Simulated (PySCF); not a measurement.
# Timings for C6H13PS: CAM-B3LYP and PBE0

C6H13PS (SMILES C=CP(C)(=S)C(C)C) has 21 atoms, and is taken here as neutral and with spin multiplicity 1. An NMR calculation at the PBE0/pcSseg-1 level (215 basis functions) finished in 51 s in PySCF, on 1 thread of an Intel Xeon Platinum 8559C (Emerald Rapids). Every run below took under five minutes.

Neighbour distances: P–S 1.96 Å, C–P 1.82 to 1.85 Å, C–C 1.33 to 1.52 Å, C–H 1.09 to 1.11 Å. NMR calculations, run with PySCF 2.14.0 (with in-house routines). Settings: pcSseg-1 (215 functions); density fitting. Each run used 1 thread of an Intel Xeon Platinum 8559C (Emerald Rapids).

| Method | Mean C shielding (ppm) | Mean H shielding (ppm) | HOMO–LUMO gap (eV) | Wall time | Notes |
| --- | --- | --- | --- | --- | --- |
| CAM-B3LYP | 119.2 | 28.91 | 7.98 | 65 s |  |
| PBE0 | 122.2 | 28.68 | 6.17 | 51 s | continuum solvent, dimethylsulfoxide |

No cost ratio is given, since the runs differ in settings.

Each time is the wall time of a single run on a host shared with other jobs, which makes it rough. The results hold for the settings shown, and need not be converged.
